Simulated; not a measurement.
BaCdSe2: results and run times by method

The system is a crystal of composition BaCdSe2. A run at the r²SCAN level (4 atoms, 8×8×8 k mesh) finished in 48 s, on 4 threads of an Arm Neoverse N1. Every run below took under a minute.

Cell: 4 atoms, space group C2/m, edges of 7.398, 7.398 and 7.411 Å, angles of 34.3°, 34.3° and 33.8°, 28.50 Å³ per atom. Single points with forces, stress and bands on a path, computed with an electronic-structure code. Settings: an 8×8×8 k mesh; no spin polarisation. Hardware for each run: 4 threads of an Arm Neoverse N1.

Method  Basis        Gap (eV)  Pressure (GPa)  Largest force (eV/Å)  Wall time
PBE     PAW, 420 eV  1.33      1.8             0.052                 20 s
r²SCAN  PAW, 500 eV  1.90      1.1             0.001                 48 s

No ratio is drawn from the two times, since the runs differ in settings.

The r²SCAN run was launched with:
    dft run input.yaml --threads 4 --pin off --max-ram 3686MiB --backend cpu --events-out ev --progress --plain --runs-dir out

Times are wall-clock times, each measured once on a shared host, where other jobs can slow it. The program was a development build of December 2026, and later builds may differ in speed. Gaps are read on the k mesh, which can miss the band edges. The results hold for the settings shown, and need not be converged.
